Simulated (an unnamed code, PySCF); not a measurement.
# How long does CCSD(T) take for C3AlN3?

C3AlN3 has 7 atoms, and is taken here as neutral and with spin multiplicity 1. A run at the CCSD(T)/def2-TZVPP level (228 basis functions) needed 1.9 min in the unnamed code, on 4 threads of an Arm Neoverse V1, building on an earlier run.

Neighbour distances: Al–C 1.92 Å, C–N 1.18 Å. Single points, run with the unnamed code. Settings: no search from other starts. Each one ran with 4 threads of an Arm Neoverse V1.

| Method | Basis | Energy (hartree) | Correlation energy (hartree) | HOMO–LUMO gap (eV) | Wall time | Notes |
| --- | --- | --- | --- | --- | --- | --- |
| LDA | def2-TZVP (223 functions) | −517.67640 | – | 4.33 | 1.1 s | started from an earlier run |
| revPBE-D4 | def2-TZVP (223 functions) | −520.99945 | – | 4.55 | 1.7 s | started from an earlier run |
| r²SCAN-D4 | def2-TZVP (223 functions) | −520.92042 | – | 5.02 | 3.5 s | started from an earlier run |
| HF | def2-TZVP (223 functions) | −519.00225 | – | 12.61 | 1.6 s | started from an earlier run |
| B3LYP-D4 | 6-31G (67 functions) | −520.89250 | – | 6.19 | 1.5 s |  |
| PBE0-D4 | def2-TZVP (223 functions) | −520.65525 | – | 6.66 | 2.7 s | started from an earlier run |
| MP2 | def2-TZVP (223 functions) | −520.06629 | −1.06404 | – | 2.9 s | 11 frozen orbitals; started from an earlier run |
| RPA@PBE | def2-TZVP (223 functions) | −520.55656 | −1.62106 | – | 4.1 s | 11 frozen orbitals; started from an earlier run |
| CCSD(T) | def2-TZVPP (228 functions) | −520.12597 | −1.12365 | – | 1.9 min | 11 frozen orbitals; started from an earlier run |

No ratio to LDA/def2-TZVP is drawn for the higher levels, because of different settings or a start from an earlier run.

Another geometry was used too. Neighbour distances: Al–C 1.97 Å, C–N 1.15 Å. NMR calculations, run with PySCF 2.14.0 (with in-house routines). Settings: density fitting. Each one ran with 1 thread of an Arm Neoverse V2.

| Method | Basis | Mean C shielding (ppm) | HOMO–LUMO gap (eV) | Notes |
| --- | --- | --- | --- | --- |
| HCTH407 | 3-21G (67 functions) | 102.3 | 4.26 |  |
| PBE0 | pcSseg-1 (126 functions) | 62.5 | 6.77 | also field gradients |

The CCSD(T)/def2-TZVPP run was launched with `dft run in.yaml --threads 4 --pin off --events-out ev --progress --plain --max-ram 4787MiB`.

Each time is the wall time of a single run on a shared host, where other jobs can slow it. The unnamed code was a development build of December 2026, and later builds may differ in speed. The results hold for the settings shown, and need not be converged.
